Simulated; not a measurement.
# Timings for CH6BGe: BLYP, CCSD(T) and more

CH6BGe (SMILES C[B][GeH3]) has 9 atoms, and is taken here as neutral and with spin multiplicity 2. A run at the CCSD(T)/def2-TZVPP level (194 basis functions) needed 47 s, on 4 threads of an AMD EPYC 9R45 (Zen 5).

Neighbour distances: B–Ge 2.04 Å, B–C 1.53 Å, Ge–H 1.54 to 1.55 Å, C–H 1.09 to 1.10 Å. Single points, computed with an electronic-structure code. Settings: unrestricted. Each run used 4 threads of an AMD EPYC 9R45 (Zen 5).

| Method | Basis | Energy (hartree) | Correlation energy (hartree) | Dipole (D) | Wall time | Notes |
| --- | --- | --- | --- | --- | --- | --- |
| BLYP-D4 | def2-TZVPP (194 functions) | −2143.51765 | – | – | 0.95 s |  |
| revPBE-D4 | def2-TZVPP (194 functions) | −2143.33469 | – | – | 1.1 s |  |
| B97M-V | def2-TZVPP (194 functions) | −2143.12540 | – | – | 3.0 s |  |
| r²SCAN-D4 | def2-TZVPP (194 functions) | −2143.44696 | – | 1.53 | 2.2 s | also forces |
| BHLYP-D4 | def2-TZVPP (194 functions) | −2143.44470 | – | – | 1.6 s |  |
| HSE06-D4 | def2-TZVPP (194 functions) | −2143.14491 | – | – | 1.5 s |  |
| PBE0-D4 | def2-TZVPP (194 functions) | −2143.14985 | – | – | 1.4 s |  |
| PBE-QIDH | def2-TZVPP (194 functions) | −2142.80539 | – | – | 2.0 s | 11 frozen orbitals |
| MP2 | def2-TZVPD (182 functions) | −2142.04583 | −0.68787 | – | 4.5 s | no frozen orbitals; also forces |
| RPA@PBE | def2-TZVPP (194 functions) | −2142.21513 | −0.90463 | – | 1.9 s | 11 frozen orbitals |
| CCSD(T) | def2-TZVPP (194 functions) | −2141.93408 | −0.57532 | – | 47 s | 11 frozen orbitals |

No ratio to BLYP-D4/def2-TZVPP is drawn for the higher levels, because of different settings or searches for a lower state.

The CCSD(T)/def2-TZVPP run was launched with `dft run in.yaml --threads 4 --pin off --events-out ev --progress --plain --max-ram 10444MiB`.

Times are wall-clock times, each measured once on a host shared with other jobs, which makes it rough. The program was a development build of December 2026, and later builds may differ in speed. Unless noted, its times include a search for a lower state from other starts. The results hold for the settings shown, and need not be converged.
